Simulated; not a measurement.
# The cost of calculations on AuTe

The system is a crystal of composition AuTe. A run at the HSE06 level (4 atoms, 6×6×4 k mesh) took 67 s, on 2 threads of an Arm Neoverse V2. Every run below took under five minutes.

Cell: 4 atoms, space group P6_3/mmc, edges of 4.506, 4.506 and 5.753 Å, angles of 90°, 90° and 120°, 25.29 Å³ per atom. Single points with forces, stress, populations and fields on a grid, run with an electronic-structure code. Settings: no spin polarisation. Each run used 2 threads of an Arm Neoverse V2.

| Method | Basis | k mesh | Gap (eV) | Pressure (GPa) | Wall time | Notes |
| --- | --- | --- | --- | --- | --- | --- |
| PBE | PAW, 420 eV | 10×10×6 | none | 0.0 | 32 s | also bands on a path, DOS and Bader charges |
| r²SCAN | PAW, 500 eV | 10×10×6 | none | −1.4 | 16 s |  |
| HSE06 | PAW, 420 eV | 6×6×4 | none | −2.2 | 67 s |  |

No ratio to PBE is drawn for r²SCAN or HSE06, since the runs differ in settings.

Starting cell: 4 atoms, space group P6_3/mmc, edges of 4.238, 4.238 and 5.629 Å, angles of 90°, 90° and 120°, 21.89 Å³ per atom. Relaxation of cell and atoms, computed with an electronic-structure code. Settings: plane waves to 500 eV with PAW; a 6×6×4 k mesh; no spin polarisation. r²SCAN took 52 s on 1 thread of an Arm Neoverse V2. Result: relaxed volume 24.93 Å³/atom, no gap.

The HSE06 run was launched with `dft run input.yaml --threads 2 --pin off --max-ram 2662MiB --backend cpu --events-out ev --progress --plain --runs-dir out`.

Times are wall-clock times, each measured once on a host shared with other jobs, which makes it rough. The program was a development build of December 2026, and later builds may differ in speed. Results belong to these settings; their convergence is not shown here.
